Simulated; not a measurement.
# Timings for Sn16Se15: PBE, HSE06 and more

The system is a supercell of composition Sn16Se15 with a charge of +1 per cell. A run at the HSE06 level (31 atoms, 1×1×1 shifted k mesh) finished in 5.8 min, on 8 threads of an Arm Neoverse V2, building on an earlier run. Every run below took under ten minutes.

Cell: 31 atoms, edges of 11.812, 8.416 and 9.117 Å, angles of 90°, 29.24 Å³ per atom. Single points with forces, run with an electronic-structure code. Settings: a 1×1×1 shifted k mesh; spin-polarised; total moment held. Each run used 8 threads of an Arm Neoverse V2.

| Method | Basis | Gap (eV) | Largest force (eV/Å) | Net moment (μB) | Wall time | Notes |
| --- | --- | --- | --- | --- | --- | --- |
| LDA | PAW (an earlier set), 420 eV | 0.18 | 0.305 | 1.00 | 17 s |  |
| PBE | PAW (an earlier set), 550 eV | 0.31 | 0.034 | 1.00 | 26 s |  |
| r²SCAN | PAW (an earlier set), 500 eV | 0.59 | 0.249 | 1.00 | 37 s |  |
| HSE06 | PAW (an earlier set), 420 eV | – | 0.259 | – | 5.8 min | started from an earlier run; also populations, field gradients and analysis of states |

No ratio to PBE is drawn for r²SCAN or HSE06, since the runs differ in settings. At one k point in this cell, the results of HSE06 may be off.

The HSE06 run was launched with `dft run input.yaml --threads 8 --pin off --max-ram 18841MiB --backend cpu --events-out ev --progress --plain --runs-dir out`.

Times are wall-clock times, each measured once on a shared host, where other jobs can slow it. The program was a development build of December 2026, and later builds may differ in speed. With spin, its times can include a search for a lower state. Gaps lie between the cell's highest filled and lowest empty level on the k mesh. The 1×1×1 mesh is coarse, and a denser one would cost more. The results hold for the settings shown, and need not be converged.
